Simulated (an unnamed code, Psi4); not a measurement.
# ZrBr2F2 at 13 levels of theory: results, times and hardware

ZrBr2F2 (SMILES [F][Zr]([F])([Br])[Br]) has 5 atoms, and is taken here as neutral and with spin multiplicity 1. A run at the CCSD(T)/def2-TZVPP level (214 basis functions) took 2.9 min in the unnamed code, on 4 threads of an Intel Xeon at 2.5 GHz.

Neighbour distances: Zr–Br 2.48 Å, Zr–F 1.88 Å. Single points, computed with the unnamed code. Settings: core potential. Hardware for each run: 4 threads of an Intel Xeon at 2.5 GHz.

| Method | Basis | Energy (hartree) | Correlation energy (hartree) | HOMO–LUMO gap (eV) | Dipole (D) | Wall time | Notes |
| --- | --- | --- | --- | --- | --- | --- | --- |
| LDA | def2-TZVPP (214 functions) | −5387.00256 | – | 4.57 | – | 9.6 s |  |
| BLYP-D4 | def2-TZVPP (214 functions) | −5395.51078 | – | 4.58 | – | 9.0 s |  |
| B97M-V | def2-TZVPP (214 functions) | −5394.49970 | – | 5.22 | – | 21 s |  |
| r²SCAN-D4 | def2-TZVPP (214 functions) | −5395.40563 | – | 5.11 | 0.05 | 16 s | also forces |
| BHLYP-D4 | def2-TZVPP (214 functions) | −5395.30991 | – | 8.68 | – | 14 s |  |
| HSE06-D4 | def2-TZVPP (214 functions) | −5394.68907 | – | 5.88 | – | 15 s |  |
| PBE0-D4 | def2-TZVPP (214 functions) | −5394.68908 | – | 6.65 | – | 15 s |  |
| B2PLYP | def2-TZVPP (214 functions) | −5394.53387 | – | – | – | 26 s | 20 frozen orbitals |
| MP2 | def2-QZVPP (373 functions) | −5392.91847 | −2.12688 | – | – | 55 s | 20 frozen orbitals |
| RPA@PBE | def2-TZVPP (214 functions) | −5392.63270 | −2.04841 | – | – | 16 s | 20 frozen orbitals |
| CCSD(T) | def2-TZVPP (214 functions) | −5392.12000 | −1.44103 | – | – | 2.9 min | 20 frozen orbitals |

On like hardware and at like settings, B2PLYP/def2-TZVPP took about 1.2 times as long as B97M-V/def2-TZVPP, RPA@PBE/def2-TZVPP about 0.75 times and CCSD(T)/def2-TZVPP about 8.5 times. A ratio under one can come from fewer iterations or a quieter host. No ratio to B97M-V/def2-TZVPP is drawn for PBE0-D4/def2-TZVPP or MP2/def2-QZVPP, because of different settings or possibly different loads on the hosts.

Neighbour distances: Zr–Br 2.48 Å, Zr–F 1.88 Å. Single points, run with Psi4 1.11. Settings: density fitting; core potential.

| Method | Basis | Energy (hartree) | Correlation energy (hartree) | HOMO–LUMO gap (eV) | Dipole (D) | Notes |
| --- | --- | --- | --- | --- | --- | --- |
| PBE-D4 | def2-TZVPP (214 functions) | −5394.54527 | – | 4.64 | 0.00 |  |
| r²SCAN-D4 | def2-TZVPP (214 functions) | −5395.40598 | – | 5.11 | 0.05 |  |
| ωB97M-V | def2-TZVPP (214 functions) | −5395.06720 | – | 10.86 | 0.11 |  |
| MP2 | def2-QZVPP (373 functions) | −5392.91791 | −2.12649 | – | – | 20 frozen orbitals; density fitting for correlation |

No ratio to PBE-D4/def2-TZVPP is drawn for r²SCAN-D4/def2-TZVPP, ωB97M-V/def2-TZVPP or MP2/def2-QZVPP, since the runs differ in hardware or settings.

The CCSD(T)/def2-TZVPP run was launched with `dft run in.yaml --threads 4 --pin off --events-out ev --progress --plain --max-ram 10444MiB`.

Each time is the wall time of a single run on a shared host, where other jobs can slow it. The times of the unnamed code are those of a development build of December 2026. Unless noted, its times include a search for a lower state from other starts. Results belong to these settings; their convergence is not shown here.
